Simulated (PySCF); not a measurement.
# Timings for C9H9FO: WP04 and PBE0

C9H9FO (SMILES CC(=O)C12C3CC4C(C31)C42F) has 20 atoms, and is taken here as neutral and with spin multiplicity 1. An NMR calculation at the PBE0/pcSseg-1 level (232 basis functions) took 80 s in PySCF, on 1 thread of an AMD EPYC.

Neighbour distances: C–F 1.34 Å, C–O 1.21 Å, C–C 1.48 to 1.54 Å, C–H 1.09 to 1.10 Å. NMR calculations, run with PySCF 2.14.0 (with in-house routines). Settings: density fitting.

| Method | Basis | Mean C shielding (ppm) | Mean H shielding (ppm) | HOMO–LUMO gap (eV) | Wall time | Hardware | Notes |
| --- | --- | --- | --- | --- | --- | --- | --- |
| PBE0 | pcSseg-1 (232 functions) | 124.1 | 28.91 | 6.32 | 80 s | 1 thread, AMD EPYC | continuum solvent, dichloromethane |
| WP04 | pcSseg-2 (522 functions) | 108.1 | 29.39 | 5.35 | 83 s | 2 threads, Intel Xeon 6975P-C (Granite Rapids) |  |

No ratio is drawn from the two times, since the runs differ in hardware and settings.

Each time is the wall time of a single run on a host shared with other jobs, which makes it rough. Results belong to these settings; their convergence is not shown here.
